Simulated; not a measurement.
# How long does HSE06 take for Pb32Se33?

The system is a supercell of composition Pb32Se33 with a charge of +1 per cell. A run at the HSE06 level (65 atoms, 1×1×1 shifted k mesh) needed 1.9 min, on one NVIDIA GB200 GPU and 8 threads of an Arm Neoverse V2.

Cell: 65 atoms, edges of 12.200 Å, angles of 90°, 27.94 Å³ per atom. Single point with forces, populations and analysis of states, computed with an electronic-structure code. Settings: plane waves to 420 eV with PAW; a 1×1×1 shifted k mesh; spin-polarised; symmetry off. HSE06 took 1.9 min on one NVIDIA GB200 GPU and 8 threads of an Arm Neoverse V2. Result: largest force 0.082 eV/Å.

At one k point in this cell, the results of HSE06 may be off.

Starting cell: 65 atoms, edges of 12.200 Å, angles of 90°, 27.94 Å³ per atom. Its atoms' positions may differ from those above. Relaxation of the atoms, computed with an electronic-structure code. Further output: populations. Settings: plane waves to 420 eV with PAW; a 1×1×1 shifted k mesh; spin-polarised; symmetry off. PBEsol took 16 s on one NVIDIA GB200 GPU and 8 threads of an Arm Neoverse V2. Result: gap 0.12 eV, net moment 0.99 μB.

The HSE06 run was launched with `dft run in.yaml --threads 8 --pin off --max-ram 118750MiB --runs-dir r --events-out ev --progress --plain --backend cuda --devices 0, --max-vram 170GiB`.

Times are wall-clock times, each measured once on a host shared with other jobs, which makes it rough. Other jobs may have used the GPU too. The times of the program are those of a development build of December 2026. With spin, its times can include a search for a lower state. Gaps lie between the cell's highest filled and lowest empty level on the k mesh. The results hold for the settings shown, and need not be converged.
